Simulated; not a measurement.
# The cost of calculations on Be2H4

Be2H4 has 6 atoms, and is taken here with a charge of −1 and with spin multiplicity 2. A run at the CCSD(T)/def2-TZVPD level (80 basis functions) needed 1.4 s, on 4 threads of an Arm Neoverse V2, building on an earlier run. Every run below took under ten seconds.

Neighbour distances: Be–Be 2.02 Å, Be–H 1.34 to 1.49 Å. Single points, run with an electronic-structure code. Settings: def2-TZVPD (80 functions); unrestricted. Hardware for each run: 4 threads of an Arm Neoverse V2.

| Method | Energy (hartree) | Correlation energy (hartree) | Wall time | Notes |
| --- | --- | --- | --- | --- |
| PBE-D4 | −31.81898 | – | 0.45 s | no search from other starts; started from an earlier run |
| r²SCAN-D4 | −31.87046 | – | 0.90 s | no search from other starts; started from an earlier run |
| PBE0-D4 | −31.83583 | – | 0.45 s |  |
| CCSD(T) | −31.81282 | −0.23550 | 1.4 s | no frozen orbitals; no search from other starts; started from an earlier run |

No ratio to PBE-D4 is drawn for r²SCAN-D4, PBE0-D4 or CCSD(T), because of different settings or a start from an earlier run. The highest filled level lies above zero in at least one run, where the extra charge is then held only by the finite basis.

The CCSD(T) run was launched with `dft run in.yaml --threads 4 --pin off --events-out ev --progress --plain --max-ram 3916MiB`.

Each time is the wall time of a single run on a host shared with other jobs, which makes it rough. The program was a development build of December 2026, and later builds may differ in speed. Unless noted, its times include a search for a lower state from other starts. Results belong to these settings; their convergence is not shown here.
